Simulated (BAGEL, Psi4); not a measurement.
How long does ωB97X-D take for CH6NOSi?

CH6NOSi has 10 atoms, and is taken here as neutral and with spin multiplicity 2. A run at the ωB97X-D/def2-SVP level (90 basis functions) needed 19 s in Psi4, on 1 thread of an AMD EPYC 7R43 (Zen 3). Every run below took under a minute.

Neighbour distances include: Si–O 1.65 Å, Si–N 1.70 Å, C–O 1.41 Å, Si–H 1.49 Å. Single point, computed with Psi4 1.11. Settings: def2-SVP (90 functions); unrestricted; density fitting. ωB97X-D took 19 s on 1 thread of an AMD EPYC 7R43 (Zen 3). Result: energy −460.88551 hartree, dipole 1.23 D.

Another geometry was used too. Neighbour distances include: Si–O 1.63 Å, Si–N 1.73 Å, C–O 1.33 Å, Si–H 1.46 Å. Single point, computed with BAGEL 1.2.2. Settings: def2-SVP (90 functions); restricted open-shell; density fitting with qzvpp-jkfit. HF took 3.0 s on 1 thread of an Arm Neoverse V2. Result: energy −459.38673 hartree, dipole 1.75 D.

The ωB97X-D run was launched with:
    python run.py

Each time is the wall time of a single run on a shared host, where other jobs can slow it. Results belong to these settings; their convergence is not shown here.
